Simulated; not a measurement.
# CH6NPSe: results and run times by method

CH6NPSe (SMILES CNP[SeH]) has 10 atoms, and is taken here as neutral and with spin multiplicity 1. A run at the CCSD(T)/def2-TZVPP level (236 basis functions) finished in 2.1 min, on 4 threads of an Arm Neoverse V2. Every run below took under five minutes.

Neighbour distances include: P–Se 2.30 Å, P–N 1.69 Å, C–N 1.45 Å, Se–H 1.47 Å. Single points, run with an electronic-structure code. Each run used 4 threads of an Arm Neoverse V2.

| Method | Basis | Energy (hartree) | Correlation energy (hartree) | HOMO–LUMO gap (eV) | Dipole (D) | Wall time | Notes |
| --- | --- | --- | --- | --- | --- | --- | --- |
| LDA | def2-TZVPP (236 functions) | −2833.91705 | – | 4.49 | – | 1.1 s |  |
| revPBE-D4 | def2-TZVPP (236 functions) | −2839.17390 | – | 4.56 | – | 1.7 s |  |
| B97M-V | def2-TZVPP (236 functions) | −2838.90389 | – | 5.10 | – | 8.5 s |  |
| r²SCAN-D4 | def2-TZVPP (236 functions) | −2839.34843 | – | 5.00 | 1.96 | 4.1 s | also forces |
| HF | def2-mTZVPP (136 functions) | −2836.43503 | – | – | – | 0.40 s | density fitting |
| HSE06-D4 | def2-TZVPP (236 functions) | −2838.91172 | – | 5.77 | – | 2.9 s |  |
| LC-ωPBE | def2-TZVPP (236 functions) | −2838.94963 | – | 11.26 | – | 2.2 s |  |
| PBE0-D4 | def2-TZVPP (236 functions) | −2838.92144 | – | 6.54 | – | 2.6 s |  |
| B2PLYP | def2-TZVPP (236 functions) | −2838.85254 | – | – | – | 4.6 s | 16 frozen orbitals |
| MP2 | def2-QZVPP (453 functions) | −2837.67969 | −1.16139 | – | – | 19 s | 16 frozen orbitals |
| RPA@PBE | def2-TZVPP (236 functions) | −2837.73339 | −1.33482 | – | – | 4.1 s | 16 frozen orbitals |
| CCSD(T) | def2-TZVPP (236 functions) | −2837.34980 | −0.89387 | – | – | 2.1 min | 16 frozen orbitals |

With matching settings and hardware, B2PLYP/def2-TZVPP took about 4.3 times as long as LDA/def2-TZVPP, RPA@PBE/def2-TZVPP about 3.9 times and CCSD(T)/def2-TZVPP about 120 times. No ratio to LDA/def2-TZVPP is drawn for r²SCAN-D4/def2-TZVPP or MP2/def2-QZVPP, since the runs differ in settings.

The CCSD(T)/def2-TZVPP run was launched with `dft run in.yaml --threads 4 --pin off --events-out ev --progress --plain --max-ram 10444MiB`.

Times are wall-clock times, each measured once on a shared host, where other jobs can slow it. The program was a development build of December 2026, and later builds may differ in speed. Unless noted, its times include a search for a lower state from other starts. The results hold for the settings shown, and need not be converged.
